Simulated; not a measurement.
# What PBE and CCSD(T) cost for AlBH2Cl

AlBH2Cl has 5 atoms, and is taken here as neutral and with spin multiplicity 2. A run at the CCSD(T)/def2-TZVPP level (143 basis functions) finished in 57 s, on 2 threads of an Intel Xeon Platinum 8175M (Skylake). Every run below took under five minutes.

Neighbour distances: B–Cl 1.70 Å, Al–B 1.95 Å, Al–H 1.58 Å. No bond of normal length joins AlBHCl and H, which come within 3.54 Å. Single points, computed with an electronic-structure code. Settings: def2-TZVPP (143 functions); unrestricted. Hardware for each run: 2 threads of an Intel Xeon Platinum 8175M (Skylake).

| Method | Energy (hartree) | Correlation energy (hartree) | Wall time | Notes |
| --- | --- | --- | --- | --- |
| PBE-D4 | −728.17094 | – | 15 s |  |
| r²SCAN-D4 | −728.46093 | – | 23 s |  |
| B3LYP-D4 | −728.57710 | – | 23 s |  |
| PBE0-D4 | −728.23300 | – | 25 s |  |
| ωB97M-V | −728.46374 | – | 81 s |  |
| CCSD(T) | −727.52638 | −0.37909 | 57 s | 11 frozen orbitals |

No ratio to PBE-D4 is drawn for the higher levels, because of different settings or searches for a lower state. ⟨S²⟩ of the unrestricted determinant reaches 1.79, against 0.75 for a pure spin state.

The CCSD(T) run was launched with `dft run in.yaml --threads 2 --pin off --events-out ev --progress --plain --max-ram 4352MiB`.

Times are wall-clock times, each measured once on a host shared with other jobs, which makes it rough. The times of the program are those of a development build of December 2026. Unless noted, its times include a search for a lower state from other starts. Results belong to these settings; their convergence is not shown here.
